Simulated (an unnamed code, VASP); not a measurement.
MgLa14O24 at 5 levels of theory: results, times and hardware

The system is a supercell of composition MgLa14O24 with a charge of −4 per cell. A run at the HSE06 level (39 atoms, 1×1×1 shifted k mesh) took 72 s in the unnamed code, on 8 threads of an Intel Xeon Platinum 8488C (Sapphire Rapids).

Cell: 39 atoms, edges of 7.881, 7.881 and 12.376 Å, angles of 90°, 90° and 120°, 17.07 Å³ per atom. Single points with forces, run with the unnamed code. Settings: no spin polarisation. Hardware for each run: 8 threads of an Intel Xeon Platinum 8488C (Sapphire Rapids).

Method  Basis                         k mesh         Gap (eV)  Largest force (eV/Å)  Wall time
LDA     PAW (an earlier set), 420 eV  1×1×1 shifted  3.72      0.335                 5.1 s
PBE     PAW (an earlier set), 420 eV  2×2×2 shifted  3.82      0.167                 12 s
r²SCAN  PAW (an earlier set), 500 eV  1×1×1 shifted  4.23      0.102                 7.0 s
HSE06   PAW (an earlier set), 420 eV  1×1×1 shifted  5.31      0.213                 72 s

At the same numerical settings on the same kind of machine, HSE06 took about 14 times as long as LDA. No ratio to LDA is drawn for r²SCAN, since the runs differ in settings. The gap is 1.59 eV wider with HSE06 than with LDA.

Cell: 39 atoms, edges of 7.881, 7.881 and 12.376 Å, angles of 90°, 90° and 120°, 17.07 Å³ per atom. Its atoms' positions may differ from those above. Single points with forces and stress, run with VASP 6.6.1. Settings: a 1×1×1 k mesh; no spin polarisation.

Method   Basis                    Largest force (eV/Å)  Hardware                                             Notes
PBE      PAW (La, Mg, O), 520 eV  0.018                 1 MPI rank, Intel Xeon
r²SCANh  PAW (La, Mg, O), 580 eV  0.138                 1 × NVIDIA H100 + 1 MPI rank, AMD EPYC 7R13 (Zen 3)  PRECFOCK = Fast; also fields on a grid

The HSE06 run was launched with:
    dft run input.yaml --threads 8 --pin off --max-ram 18841MiB --backend cpu --events-out ev --progress --plain --runs-dir out

Each time is the wall time of a single run on a host shared with other jobs, which makes it rough. The times of the unnamed code are those of a development build of December 2026. Gaps lie between the cell's highest filled and lowest empty level on the k mesh. The 1×1×1 mesh is coarse, and a denser one would cost more. Results belong to these settings; their convergence is not shown here.
